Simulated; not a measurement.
# The cost of calculations on Pb3Te3

Pb3Te3 has 6 atoms, and is taken here with a charge of −1 and with spin multiplicity 2. A run at the MP2/def2-SVPD level (201 basis functions) took 28 s, on 4 threads of an Intel Xeon at 2.7 GHz, building on an earlier run. Every run below took under five minutes.

Neighbour distances: Pb–Pb 3.33 Å, Pb–Te 2.90 to 3.12 Å. Single points, run with an electronic-structure code. Settings: unrestricted; no search from other starts; core potential; started from an earlier run. Each run used 4 threads of an Intel Xeon at 2.7 GHz.

| Method | Basis | Energy (hartree) | Correlation energy (hartree) | Wall time | Notes |
| --- | --- | --- | --- | --- | --- |
| PBE-D4 | def2-TZVPD (345 functions) | −1383.19151 | – | 23 s |  |
| r²SCAN-D4 | def2-TZVPD (345 functions) | −1383.68097 | – | 45 s |  |
| B3LYP-D4 | def2-TZVPD (345 functions) | −1383.57947 | – | 62 s |  |
| PBE0-D4 | def2-TZVPD (345 functions) | −1383.13842 | – | 99 s | also forces |
| r²SCAN0-D4 | def2-TZVPD (345 functions) | −1383.41781 | – | 81 s |  |
| MP2 | def2-SVPD (201 functions) | −1377.49453 | −0.68290 | 28 s | 24 frozen orbitals |

No ratio to PBE-D4/def2-TZVPD is drawn for the higher levels, because of different settings or a start from an earlier run.

The MP2/def2-SVPD run was launched with `dft run in.yaml --threads 4 --pin off --events-out ev --progress --plain --max-ram 6963MiB`.

Each time is the wall time of a single run on a host shared with other jobs, which makes it rough. The program was a development build of December 2026, and later builds may differ in speed. The results hold for the settings shown, and need not be converged.
